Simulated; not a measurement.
# The cost of calculations on CH3FOSi

CH3FOSi (SMILES CO[Si]F) has 7 atoms, and is taken here as neutral and with spin multiplicity 1. A run at the CCSD(T)/def2-TZVP level (148 basis functions) finished in 87 s, on 1 thread of an AMD EPYC (Zen 3). Every run below took under five minutes.

Neighbour distances: Si–F 1.64 Å, Si–O 1.65 Å, C–O 1.43 Å, C–H 1.09 Å. Single points, run with an electronic-structure code. Hardware for each run: 1 thread of an AMD EPYC (Zen 3).

| Method | Basis | Energy (hartree) | Correlation energy (hartree) | HOMO–LUMO gap (eV) | Dipole (D) | Wall time | Notes |
| --- | --- | --- | --- | --- | --- | --- | --- |
| PBE0 | def2-TZVPD (187 functions) | −504.29497 | – | 6.14 | 1.33 | 17 s | also forces |
| CCSD(T) | def2-TZVP (148 functions) | −503.82585 | −0.80232 | – | – | 87 s | 8 frozen orbitals |

No cost ratio is given, since the runs differ in settings.

Another geometry was used too. Neighbour distances: Si–F 1.65 Å, Si–O 1.61 Å, C–O 1.40 Å, C–H 1.09 Å. Single point, computed with an electronic-structure code. Settings: def2-SVP (75 functions); no search from other starts. r²SCAN-D4 took 4.8 s on 1 thread of an AMD EPYC (Zen 3). Result: energy −504.13389 hartree.

The CCSD(T)/def2-TZVP run was launched with `dft run input.yaml --threads 1 --pin off --max-ram 2610MiB --events-out events.jsonl --progress --plain --runs-dir runs`.

Each time is the wall time of a single run on a shared host, where other jobs can slow it. The times of the program are those of a development build of December 2026. Unless noted, its times include a search for a lower state from other starts. Results belong to these settings; their convergence is not shown here.
